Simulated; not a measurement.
# The cost of calculations on C2H4Li

C2H4Li has 7 atoms, and is taken here as neutral and with spin multiplicity 2. A run at the r²SCAN-D4/def2-SVP level (57 basis functions) took 1.1 s, on 2 threads of an Arm Neoverse V2. Every run below took under ten seconds.

Neighbour distances: C–C 1.30 Å, Li–C 1.85 Å, C–H 1.10 Å. No bond of normal length joins C2H2Li, H and H, which come within 0.81 Å. Single points, run with an electronic-structure code. Settings: unrestricted. Hardware for each run: 2 threads of an Arm Neoverse V2.

| Method | Basis | Energy (hartree) | Wall time | Notes |
| --- | --- | --- | --- | --- |
| r²SCAN-D4 | def2-SVP (57 functions) | −85.87613 | 1.1 s | no search from other starts |
| HF | STO-3G (19 functions) | −84.29675 | 0.08 s |  |

No ratio is drawn from the two times, since the runs differ in settings. ⟨S²⟩ of the unrestricted determinant reaches 1.06, against 0.75 for a pure spin state.

The r²SCAN-D4/def2-SVP run was launched with `dft run input.yaml --threads 2 --pin off --max-ram 4350MiB --events-out events.jsonl --progress --plain --runs-dir runs`.

Times are wall-clock times, each measured once on a host shared with other jobs, which makes it rough. The times of the program are those of a development build of December 2026. Unless noted, its times include a search for a lower state from other starts. Results belong to these settings; their convergence is not shown here.
